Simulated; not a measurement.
What BLYP and CCSD(T) cost for C2H8BCl2N

C2H8BCl2N (SMILES C[NH2+][B-](C)(Cl)Cl) has 14 atoms, and is taken here as neutral and with spin multiplicity 1. A run at the CCSD(T)/def2-TZVPP level (320 basis functions) took 22 min, on 4 threads of an Arm Neoverse V2.

Neighbour distances include: B–Cl 1.85 Å, C–N 1.48 Å, B–N 1.63 Å, B–C 1.59 Å. Single points, computed with an electronic-structure code. Each run used 4 threads of an Arm Neoverse V2.

Method      Basis                       Energy (hartree)  Correlation energy (hartree)  HOMO–LUMO gap (eV)  Dipole (D)  Wall time  Notes
BLYP-D4     def2-TZVPP (320 functions)  −1081.16999       –                             5.41                –           3.5 s
revPBE-D4   def2-TZVPP (320 functions)  −1081.05788       –                             5.63                –           3.5 s
B97M-V      def2-TZVPP (320 functions)  −1081.01166       –                             6.23                –           15 s
r²SCAN-D4   def2-TZVPP (320 functions)  −1081.08906       –                             6.59                6.04        8.5 s      also forces
HSE06-D4    def2-TZVPP (320 functions)  −1080.72862       –                             7.03                –           6.5 s
PBE0-D4     def2-TZVPP (320 functions)  −1080.75491       –                             7.80                –           6.0 s
r²SCANh-D4  def2-TZVPP (320 functions)  −1081.08176       –                             7.35                –           9.5 s
PBE-QIDH    def2-TZVPP (320 functions)  −1080.56208       –                             –                   –           11 s       14 frozen orbitals
MP2         def2-QZVPP (608 functions)  −1079.92461       −1.16168                      –                   –           48 s       14 frozen orbitals
RPA@PBE     def2-TZVPP (320 functions)  −1080.44695       −1.77756                      –                   –           9.5 s      14 frozen orbitals
CCSD(T)     def2-TZVPP (320 functions)  −1079.92016       −1.18987                      –                   –           22 min     14 frozen orbitals

On like hardware and at like settings, PBE-QIDH/def2-TZVPP took about 3.0 times as long as BLYP-D4/def2-TZVPP, RPA@PBE/def2-TZVPP about 2.7 times and CCSD(T)/def2-TZVPP about 380 times. No ratio to BLYP-D4/def2-TZVPP is drawn for r²SCAN-D4/def2-TZVPP or MP2/def2-QZVPP, since the runs differ in settings.

The CCSD(T)/def2-TZVPP run was launched with:
    dft run in.yaml --threads 4 --pin off --events-out ev --progress --plain --max-ram 11315MiB

Times are wall-clock times, each measured once on a shared host, where other jobs can slow it. The program was a development build of December 2026, and later builds may differ in speed. Unless noted, its times include a search for a lower state from other starts. The results hold for the settings shown, and need not be converged.
